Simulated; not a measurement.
# GaGeNH5 at 2 levels of theory: results, times and hardware

GaGeNH5 has 8 atoms, and is taken here as neutral and with spin multiplicity 2. A run at the r²SCAN-D4/def2-SVP level (103 basis functions) finished in 3.3 s, on 2 threads of an Intel Xeon Platinum 8488C (Sapphire Rapids). Every run below took under a minute.

Neighbour distances include: Ge–N 1.80 Å, Ga–N 1.95 Å, Ge–H 1.67 Å, Ga–H 1.81 Å. No bond of normal length joins GaGeNH3, H and H, which come within 0.84 Å. Single points, computed with an electronic-structure code. Settings: unrestricted. Each one ran with 2 threads of an Intel Xeon Platinum 8488C (Sapphire Rapids).
- r²SCAN-D4 (def2-SVP, 103 functions; no search from other starts): 3.3 s; energy −4058.92831 hartree
- HF (STO-3G, 46 functions): 10 s; energy −4009.25966 hartree

No ratio is drawn from the two times, since the runs differ in settings.

The r²SCAN-D4/def2-SVP run was launched with `dft run input.yaml --threads 2 --pin off --max-ram 4350MiB --events-out events.jsonl --progress --plain --runs-dir runs`.

Times are wall-clock times, each measured once on a shared host, where other jobs can slow it. The program was a development build of December 2026, and later builds may differ in speed. Unless noted, its times include a search for a lower state from other starts. The results hold for the settings shown, and need not be converged.
